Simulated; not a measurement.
# C4H8GeO: results and run times by method

C4H8GeO (SMILES O=C[C]1([GeH3])CC1) has 14 atoms, and is taken here as neutral and with spin multiplicity 1. A run at the CCSD(T)/def2-SVP level (142 basis functions) finished in 87 s, on 2 threads of an Intel Xeon at 2.5 GHz (Skylake/Cascade Lake). Every run below took under five minutes.

Neighbour distances include: Ge–C 1.95 Å, C–O 1.20 Å, C–C 1.48 to 1.52 Å, Ge–H 1.54 Å. Single points, computed with an electronic-structure code. Each one ran with 2 threads of an Intel Xeon at 2.5 GHz (Skylake/Cascade Lake).
- MP2 (def2-TZVPP, 315 functions; 14 frozen orbitals): 36 s; energy −2307.55253 hartree, correlation energy −1.15250 hartree
- CCSD(T) (def2-SVP, 142 functions; 14 frozen orbitals): 87 s; energy −2306.91579 hartree, correlation energy −1.03853 hartree

No cost ratio is given, since the runs differ in settings.

Another geometry was used too. Neighbour distances include: Ge–C 1.97 Å, C–O 1.21 Å, C–C 1.46 to 1.51 Å, Ge–H 1.49 to 1.50 Å. Single point, computed with an electronic-structure code. Settings: def2-SVP (142 functions); no search from other starts. r²SCAN-D4 took 7.9 s on 2 threads of an Intel Xeon at 2.5 GHz (Skylake/Cascade Lake). Result: energy −2308.84652 hartree, HOMO–LUMO gap 4.66 eV.

The CCSD(T)/def2-SVP run was launched with `dft run input.yaml --threads 2 --pin off --max-ram 5220MiB --events-out events.jsonl --progress --plain --runs-dir runs`.

Times are wall-clock times, each measured once on a shared host, where other jobs can slow it. The times of the program are those of a development build of December 2026. Unless noted, its times include a search for a lower state from other starts. The results hold for the settings shown, and need not be converged.
